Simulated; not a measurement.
# What PBE and r²SCAN cost for GdGa15N16

The system is a supercell of composition GdGa15N16. A run at the r²SCAN level (32 atoms, 4×4×2 k mesh) took 2.1 min, on 4 threads of an Arm Neoverse V2.

Starting cell: 32 atoms, edges of 6.360, 6.360 and 10.332 Å, angles of 90°, 90° and 120°, 11.31 Å³ per atom. Relaxation of the atoms, run with an electronic-structure code. Further output: populations, fields on a grid and field gradients. Settings: plane waves to 420 eV with PAW; a 4×4×2 k mesh; spin-polarised. PBE took 10 min on 4 threads of an Intel Xeon at 2.5 GHz (Skylake/Cascade Lake). Result: gap 1.93 eV, net moment 7.00 μB.

Cell: 32 atoms, edges of 6.360, 6.360 and 10.332 Å, angles of 90°, 90° and 120°, 11.31 Å³ per atom. Its atoms' positions may differ from those above. Single point with forces, stress, populations and field gradients, computed with an electronic-structure code. Settings: plane waves to 500 eV with PAW; a 4×4×2 k mesh; spin-polarised. r²SCAN took 2.1 min on 4 threads of an Arm Neoverse V2. Result: gap 2.38 eV, pressure 8.3 GPa, largest force 0.180 eV/Å, net moment 7.00 μB.

The r²SCAN run was launched with `dft run input.yaml --threads 4 --pin off --max-ram 10240MiB --backend cpu --events-out ev --progress --plain --runs-dir out`.

Times are wall-clock times, each measured once on a host shared with other jobs, which makes it rough. The times of the program are those of a development build of December 2026. With spin, its times can include a search for a lower state. Gaps lie between the cell's highest filled and lowest empty level on the k mesh. The results hold for the settings shown, and need not be converged.
